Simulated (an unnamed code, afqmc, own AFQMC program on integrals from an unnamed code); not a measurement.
# How long does CCSD(T) take for Ge2H3?

Ge2H3 has 5 atoms, and is taken here as neutral and with spin multiplicity 4, which need not be its ground state. A run at the CCSD(T)/def2-QZVPPD level (289 basis functions) took 20 s in the unnamed code, on one NVIDIA H100 GPU and 1 thread of an AMD EPYC 7R13 (Zen 3).

Neighbour distances: Ge–Ge 2.41 Å, Ge–H 1.55 to 1.60 Å. Single points, run with the unnamed code.

| Method | Basis | Energy (hartree) | Correlation energy (hartree) | Dipole (D) | Wall time | Hardware | Notes |
| --- | --- | --- | --- | --- | --- | --- | --- |
| BLYP | cc-pVDZ (69 functions) | −4155.69530 | – | – | 8.0 s | 1 thread, Arm Neoverse V2 | unrestricted |
| PBE | cc-pVDZ (69 functions) | −4154.95710 | – | – | 3.8 s | 1 thread, Arm Neoverse V2 | unrestricted |
| r²SCAN | cc-pVDZ (69 functions) | −4155.57460 | – | 0.72 | 12 s | 1 thread, Arm Neoverse V2 | unrestricted; also forces |
| HF | cc-pVDZ (69 functions) | −4152.29784 | – | – | 1.9 s | 1 thread, Arm Neoverse V2 | unrestricted |
| B3LYP | cc-pVDZ (69 functions) | −4155.68563 | – | – | 4.0 s | 1 thread, Arm Neoverse V2 | unrestricted |
| r²SCAN0 | cc-pVDZ (69 functions) | −4155.54116 | – | – | 9.5 s | 1 thread, Arm Neoverse V2 | unrestricted |
| ωB97M-V | cc-pVDZ (69 functions) | −4155.34891 | – | 0.79 | 23 s | 1 thread, Arm Neoverse V2 | unrestricted; also forces |
| B2PLYP | cc-pVDZ (69 functions) | −4154.74686 | – | – | 4.3 s | 1 thread, Arm Neoverse V2 | 28 frozen orbitals; unrestricted |
| MP2 | cc-pVDZ (69 functions) | −4152.43964 | −0.14858 | – | 0.66 s | 1 thread, Arm Neoverse V2 | 28 frozen orbitals; restricted open-shell; no search from other starts; density fitting |
| RPA@PBE | cc-pVDZ (69 functions) | −4152.57222 | −0.31550 | – | 6.5 s | 1 thread, Arm Neoverse V2 | 28 frozen orbitals; unrestricted |
| CCSD(T) | cc-pVDZ (69 functions) | −4152.48305 | −0.18521 | – | 12 s | 1 thread, Arm Neoverse V2 | 28 frozen orbitals; unrestricted; also forces |
| CCSD(T) | def2-QZVPPD (289 functions) | −4152.68267 | −0.23411 | – | 20 s | 1 × NVIDIA H100 + 1 thread, AMD EPYC 7R13 (Zen 3) | 28 frozen orbitals; unrestricted |
| CCSDT(Q) | cc-pVDZ (69 functions) | −4152.48451 | −0.18666 | – | 34 s | 1 thread, Arm Neoverse V2 | 28 frozen orbitals; unrestricted |

No ratio to PBE/cc-pVDZ is drawn for the higher levels, because of different hardware or settings or searches for a lower state. CCSDT(Q)/cc-pVDZ lies 1.46 millihartree below CCSD(T)/cc-pVDZ.

The geometry is the same as above. Single point, run with afqmc (an in-house AFQMC program). Settings: aug-cc-pVDZ (99 functions); unrestricted; 11 correlated electrons; integrals made beforehand. AFQMC/HF (phaseless, with the HF trial state; statistical error 0.99 millihartree) result: energy −4152.49494 hartree.

The CCSD(T)/def2-QZVPPD run was launched with `dft run in.yaml --threads 1 --pin off --events-out ev --progress --plain --max-ram 16896MiB --backend cuda --devices 0, --max-vram 18GiB`.

Each time is the wall time of a single run on a shared host, where other jobs can slow it. Other jobs may have used the GPU too. The times of the unnamed code are those of a development build of December 2026. Unless noted, its times include a search for a lower state from other starts. The results hold for the settings shown, and need not be converged.
